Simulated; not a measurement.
# What PBE and PBE0 cost for C2H6ClSb

C2H6ClSb has 10 atoms, and is taken here with a charge of +1 and with spin multiplicity 2. A run at the PBE0-D4/def2-TZVP level (185 basis functions) finished in 11 s, on 2 threads of an Arm Neoverse V1, building on an earlier run. Every run below took under a minute.

Neighbour distances: Sb–Cl 2.42 Å, C–Sb 2.19 Å, C–H 1.11 Å. Single points, run with an electronic-structure code. Settings: def2-TZVP (185 functions); unrestricted; no search from other starts; core potential; started from an earlier run. Hardware for each run: 2 threads of an Arm Neoverse V1.

| Method | Energy (hartree) | Wall time |
| --- | --- | --- |
| PBE-D4 | −779.73883 | 7.0 s |
| r²SCAN-D4 | −780.04906 | 15 s |
| PBE0-D4 | −779.79149 | 11 s |

No ratio to PBE-D4 is drawn for r²SCAN-D4 or PBE0-D4, because of a start from an earlier run.

The PBE0-D4 run was launched with `dft run in.yaml --threads 2 --pin off --events-out ev --progress --plain --max-ram 4352MiB`.

Each time is the wall time of a single run on a shared host, where other jobs can slow it. The times of the program are those of a development build of December 2026. The results hold for the settings shown, and need not be converged.
